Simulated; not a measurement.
# Timings for C2H3Cl3OTi: PBE, CCSD(T) and more

C2H3Cl3OTi (SMILES C=C[O][Ti]([Cl])([Cl])[Cl]) has 10 atoms, and is taken here as neutral and with spin multiplicity 1. A run at the CCSD(T)/def2-TZVPP level (325 basis functions) finished in 9.5 s, on one NVIDIA H100 GPU and 2 threads of an AMD EPYC 7R13 (Zen 3). Every run below took under a minute.

Neighbour distances include: Ti–Cl 2.18 Å, Ti–O 1.74 Å, C–O 1.34 Å, C–C 1.32 Å. Single points, run with an electronic-structure code. Each run used one NVIDIA H100 GPU and 2 threads of an AMD EPYC 7R13 (Zen 3).

| Method | Basis | Energy (hartree) | Correlation energy (hartree) | HOMO–LUMO gap (eV) | Dipole (D) | Wall time | Notes |
| --- | --- | --- | --- | --- | --- | --- | --- |
| PBE-D4 | def2-TZVPP (325 functions) | −2382.72497 | – | 2.86 | 2.90 | 3.5 s | also forces |
| r²SCAN-D4 | def2-TZVPP (325 functions) | −2383.47789 | – | 3.06 | 2.95 | 4.8 s | also forces |
| PBE0-D4 | def2-TZVPP (325 functions) | −2382.83475 | – | 4.73 | – | 3.4 s |  |
| ωB97M-V | def2-TZVPP (325 functions) | −2383.46720 | – | 8.99 | 2.69 | 12 s | also forces |
| ωB97X-V | def2-TZVPP (325 functions) | −2383.26747 | – | 9.07 | – | 5.5 s |  |
| B2PLYP | def2-TZVPP (325 functions) | −2382.99769 | – | – | – | 6.5 s | 23 frozen orbitals |
| MP2 | def2-QZVPP (564 functions) | −2381.32944 | −1.69186 | – | – | 7.5 s | 23 frozen orbitals |
| CCSD(T) | def2-TZVPP (325 functions) | −2381.26699 | −1.68964 | – | – | 9.5 s | 23 frozen orbitals |

No ratio to PBE-D4/def2-TZVPP is drawn for the higher levels, because of different settings or a GPU on a shared host.

The CCSD(T)/def2-TZVPP run was launched with `dft run in.yaml --threads 2 --pin off --events-out ev --progress --plain --max-ram 22528MiB --backend cuda --devices 0, --max-vram 18GiB`.

Each time is the wall time of a single run on a shared host, where other jobs can slow it. Other jobs may have used the GPU too. The times of the program are those of a development build of December 2026. Unless noted, its times include a search for a lower state from other starts. Results belong to these settings; their convergence is not shown here.
